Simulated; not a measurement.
# Timings for CH3Br3NTa: PBE, CCSD(T) and more

CH3Br3NTa has 9 atoms, and is taken here as neutral and with spin multiplicity 1. A run at the CCSD(T)/def2-SVP level (171 basis functions) needed 2.2 min, on 4 threads of an Arm Neoverse V2, building on an earlier run.

Neighbour distances: Ta–Br 2.46 Å, Ta–N 1.76 Å, C–N 1.42 Å, C–H 1.10 Å. Single points, run with an electronic-structure code. Settings: no search from other starts; core potential; started from an earlier run. Each run used 4 threads of an Arm Neoverse V2.

| Method | Basis | Energy (hartree) | Correlation energy (hartree) | HOMO–LUMO gap (eV) | Dipole (D) | Wall time | Notes |
| --- | --- | --- | --- | --- | --- | --- | --- |
| PBE-D4 | def2-TZVP (264 functions) | −7873.20968 | – | 3.48 | 1.94 | 5.5 s | also forces |
| r²SCAN-D4 | def2-TZVP (264 functions) | −7874.37967 | – | 3.84 | – | 9.5 s |  |
| CAM-B3LYP-D4 | def2-TZVP (264 functions) | −7874.72094 | – | 7.76 | – | 11 s |  |
| HSE06-D4 | def2-TZVP (264 functions) | −7873.43848 | – | 4.68 | – | 9.5 s |  |
| PBE0-D4 | def2-TZVP (264 functions) | −7873.43083 | – | 5.44 | – | 9.5 s |  |
| B2PLYP | def2-TZVP (264 functions) | −7873.09025 | – | – | – | 15 s | 29 frozen orbitals |
| MP2 | def2-TZVP (264 functions) | −7869.55088 | −1.57149 | – | – | 11 s | 29 frozen orbitals |
| RPA@PBE | def2-TZVP (264 functions) | −7870.16770 | −2.28635 | – | – | 14 s | 29 frozen orbitals |
| CCSD(T) | def2-SVP (171 functions) | −7868.24702 | −1.34271 | – | – | 2.2 min | 29 frozen orbitals |

No ratio to PBE-D4/def2-TZVP is drawn for the higher levels, since the runs differ in settings.

The CCSD(T)/def2-SVP run was launched with `dft run in.yaml --threads 4 --pin off --events-out ev --progress --plain --max-ram 4787MiB`.

Each time is the wall time of a single run on a host shared with other jobs, which makes it rough. The times of the program are those of a development build of December 2026. Results belong to these settings; their convergence is not shown here.
